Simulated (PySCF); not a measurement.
# How long does ωB97X take for GeHF4?

GeHF4 (SMILES [F][GeH-]([F])([F])[F]) has 6 atoms, and is taken here with a charge of −1 and with spin multiplicity 1. A run at the ωB97X-D3(BJ)/ma-def2-TZVP level (198 basis functions) needed 7.3 s in PySCF, on 1 thread of an Arm Neoverse V1. Every run below took under a minute.

Neighbour distances: Ge–F 1.79 to 1.81 Å, Ge–H 1.55 Å. Single points, computed with PySCF 2.14.0 (with in-house routines). Settings: density fitting. Each one ran with 1 thread of an Arm Neoverse V1.

| Method | Basis | Energy (hartree) | HOMO–LUMO gap (eV) | Wall time | Notes |
| --- | --- | --- | --- | --- | --- |
| BP86 | ma-def2-TZVP (198 functions) | −2477.64834 | 6.07 | 14 s |  |
| B97-2 | cc-pVDZ (88 functions) | −2477.56641 | 8.89 | 2.4 s |  |
| ωB97X-D3(BJ) | ma-def2-TZVP (198 functions) | −2477.44015 | 12.48 | 7.3 s | continuum solvent, dichloromethane |

No ratio to BP86/ma-def2-TZVP is drawn for B97-2/cc-pVDZ or ωB97X-D3(BJ)/ma-def2-TZVP, since the runs differ in settings.

Times are wall-clock times, each measured once on a host shared with other jobs, which makes it rough. The results hold for the settings shown, and need not be converged.
